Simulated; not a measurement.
# How long does CCSDT(Q) take for BGeHF?

BGeHF has 4 atoms, and is taken here with a charge of +1 and with spin multiplicity 3, which need not be its ground state. A run at the CCSDT(Q)/cc-pVDZ level (60 basis functions) took 76 s, on 1 thread of an Intel Xeon Platinum 8259CL (Cascade Lake). Every run below took under five minutes.

Neighbour distances: B–Ge 2.04 Å, B–F 1.31 Å, Ge–H 1.54 Å. Single points, computed with an electronic-structure code. Each one ran with 1 thread of an Intel Xeon Platinum 8259CL (Cascade Lake).

| Method | Basis | Energy (hartree) | Correlation energy (hartree) | Wall time | Notes |
| --- | --- | --- | --- | --- | --- |
| PBE | cc-pVDZ (60 functions) | −2201.44069 | – | 2.8 s | unrestricted |
| revPBE | cc-pVDZ (60 functions) | −2201.69635 | – | 2.7 s | unrestricted |
| B97M-V | cc-pVDZ (60 functions) | −2201.46848 | – | 13 s | unrestricted |
| r²SCAN | cc-pVDZ (60 functions) | −2201.81886 | – | 7.0 s | unrestricted; also forces |
| HF | cc-pVDZ (60 functions) | −2199.70249 | – | 3.6 s | unrestricted |
| B3LYP | cc-pVDZ (60 functions) | −2201.93294 | – | 2.9 s | unrestricted |
| PBE0 | cc-pVDZ (60 functions) | −2201.49224 | – | 3.5 s | unrestricted; also forces |
| ωB97M-V | cc-pVDZ (60 functions) | −2201.73504 | – | 11 s | unrestricted; also forces |
| B2PLYP | cc-pVDZ (60 functions) | −2201.36836 | – | 4.8 s | 16 frozen orbitals; unrestricted |
| RPA@PBE | cc-pVDZ (60 functions) | −2200.18264 | −0.52710 | 4.7 s | 16 frozen orbitals; unrestricted |
| CCSD | cc-pVDZ (60 functions) | −2200.05110 | −0.34861 | 12 s | 11 frozen orbitals; unrestricted |
| CCSD(T) | cc-pVDZ (60 functions) | −2200.04350 | −0.34101 | 10 s | 16 frozen orbitals; unrestricted |
| CCSDT | STO-3G (29 functions) | −2174.60487 | −0.13377 | 4.5 s | 11 frozen orbitals; restricted open-shell; no search from other starts |
| CCSDT(Q) | cc-pVDZ (60 functions) | −2200.04590 | −0.34341 | 76 s | 16 frozen orbitals; unrestricted |

No ratio to PBE/cc-pVDZ is drawn for the higher levels, because of different settings or searches for a lower state. CCSDT(Q)/cc-pVDZ lies 2.40 millihartree below CCSD(T)/cc-pVDZ.

The CCSDT(Q)/cc-pVDZ run was launched with `dft run in.yaml --threads 1 --pin off --events-out ev --progress --plain --max-ram 2393MiB`.

Each time is the wall time of a single run on a host shared with other jobs, which makes it rough. The program was a development build of December 2026, and later builds may differ in speed. Unless noted, its times include a search for a lower state from other starts. Results belong to these settings; their convergence is not shown here.
